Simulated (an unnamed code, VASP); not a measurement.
Timings for InTe: PBE, B3LYP and more

The system is a crystal of composition InTe. A run at the B3LYP level (2 atoms, 4×4×4 k mesh) took 14 s in the unnamed code, on one NVIDIA H100 GPU and 2 threads of an AMD EPYC 7R13 (Zen 3).

Cell: 2 atoms, space group Pm-3m, edges of 3.882 Å, angles of 90°, 29.26 Å³ per atom. Single points with forces and stress, run with the unnamed code. Settings: no spin polarisation.

Method  Basis        k mesh  Gap (eV)  Pressure (GPa)  Wall time  Hardware                                                 Notes
PBE     PAW, 420 eV  7×7×7   none      0.0             2.0 s      2 threads, Intel Xeon at 2.5 GHz (Skylake/Cascade Lake)
r²SCAN  PAW, 500 eV  7×7×7   none      −0.7            9.4 s      2 threads, Intel Xeon at 2.5 GHz (Skylake/Cascade Lake)  also bands on a path and band characters
HF      PAW, 420 eV  4×4×4   –         3.4             38 s       1 × NVIDIA H100 + 2 threads, AMD EPYC 7R13 (Zen 3)
B3LYP   PAW, 420 eV  4×4×4   none      3.4             14 s       1 × NVIDIA H100 + 2 threads, AMD EPYC 7R13 (Zen 3)
HSE06   PAW, 420 eV  4×4×4   none      −0.8            8.9 s      1 × NVIDIA H100 + 2 threads, AMD EPYC 7R13 (Zen 3)
PBE0    PAW, 420 eV  4×4×4   none      −1.6            14 s       1 × NVIDIA H100 + 2 threads, AMD EPYC 7R13 (Zen 3)

No ratio to PBE is drawn for the higher levels, since the runs differ in hardware or settings. A busy host probably lengthened the run of HF.

The cell is the same as above. Single points, computed with VASP 6.6.1. Settings: a 4×4×4 k mesh; no spin polarisation.

Method   Basis                         Gap (eV)  Pressure (GPa)  Hardware                                               Notes
PBE      PAW (In_d_GW, Te_GW), 450 eV  none      −0.3            1 MPI rank, Intel Xeon Platinum 8259CL (Cascade Lake)  also fields on a grid
r²SCAN0  PAW (In_d, Te), 440 eV        none      −0.9            1 MPI rank, AMD EPYC 7R13 (Zen 3)

The starting cell is the same as above. Relaxations of cell and atoms, computed with the unnamed code. Settings: plane waves to 420 eV with PAW; no spin polarisation.

Method  k mesh  Relaxed volume (Å³/atom)  Gap (eV)  Wall time  Hardware                                                 Notes
PBE     7×7×7   29.33                     none      5.4 s      2 threads, Intel Xeon at 2.5 GHz (Skylake/Cascade Lake)
B3LYP   4×4×4   31.82                     none      55 s       1 × NVIDIA H100 + 2 threads, AMD EPYC 7R13 (Zen 3)       also fields on a grid

No cost ratio is given, since the runs differ in hardware and settings.

Each step of the r²SCAN0 run was launched with:
    mpirun -np 1 vasp_std > vasp.out

Each time is the wall time of a single run on a host shared with other jobs, which makes it rough. Other jobs may have used the GPU too. The times of the unnamed code are those of a development build of December 2026. Results belong to these settings; their convergence is not shown here.
